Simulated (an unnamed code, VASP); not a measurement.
How long does HSE06 take for InAl3As4?

The system is a periodic cell of composition InAl3As4. A run at the HSE06 level (64 atoms, 1×1×1 shifted k mesh) needed 62 s in the unnamed code, on one NVIDIA H100 GPU and 4 threads of an AMD EPYC 7R13 (Zen 3).

Cell: 64 atoms, space group P1, edges of 11.545 Å, angles of 90°, 24.04 Å³ per atom. Single point with forces, populations and analysis of states, computed with the unnamed code. Settings: plane waves to 420 eV with PAW; a 1×1×1 shifted k mesh; no spin polarisation; symmetry off. HSE06 took 62 s on one NVIDIA H100 GPU and 4 threads of an AMD EPYC 7R13 (Zen 3). Result: gap 2.61 eV, largest force 0.045 eV/Å.

The cell is the same as above. Single point with forces, stress and fields on a grid, run with VASP 6.6.1. Settings: plane waves to 520 eV with PAW (Al, As, In_d); a 1×1×1 shifted k mesh; no spin polarisation; symmetry off; PBEsol. Result: gap 1.83 eV, pressure 0.2 GPa, largest force 0.122 eV/Å.

The HSE06 run was launched with:
    dft run in.yaml --threads 4 --pin off --max-ram 61750MiB --runs-dir r --events-out ev --progress --plain --backend cuda --devices 0, --max-vram 37GiB

Times are wall-clock times, each measured once on a shared host, where other jobs can slow it. Other jobs may have used the GPU too. The unnamed code was a development build of December 2026, and later builds may differ in speed. Gaps are read on the k mesh, which can miss the band edges. The results hold for the settings shown, and need not be converged.
